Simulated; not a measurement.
The cost of calculations on NaHF

NaHF has 3 atoms, and is taken here as neutral and with spin multiplicity 2. A run at the PBE0-D4/aug-cc-pVTZ level (119 basis functions) finished in 4.4 s, on 1 thread of an Arm Neoverse V1.

Neighbour distances: Na–F 1.95 Å, F–H 1.07 Å. Single point with forces, computed with an electronic-structure code. Settings: aug-cc-pVTZ (119 functions); unrestricted. PBE0-D4 took 4.4 s on 1 thread of an Arm Neoverse V1. Result: energy −262.55728 hartree, dipole 0.58 D.

Another geometry was used too. Neighbour distances: Na–F 1.99 Å, F–H 0.83 Å. Single point with forces, computed with an electronic-structure code. Settings: aug-cc-pVTZ (119 functions); unrestricted. HF took 1.7 s on 1 thread of an Arm Neoverse V1. Result: energy −261.90557 hartree, dipole 3.23 D.

The PBE0-D4 run was launched with:
    dft run input.yaml --threads 1 --pin off --max-ram 2560MiB --backend cpu --events-out ev --progress --plain --runs-dir out

Each time is the wall time of a single run on a shared host, where other jobs can slow it. The program was a development build of December 2026, and later builds may differ in speed. Unless noted, its times include a search for a lower state from other starts. The results hold for the settings shown, and need not be converged.
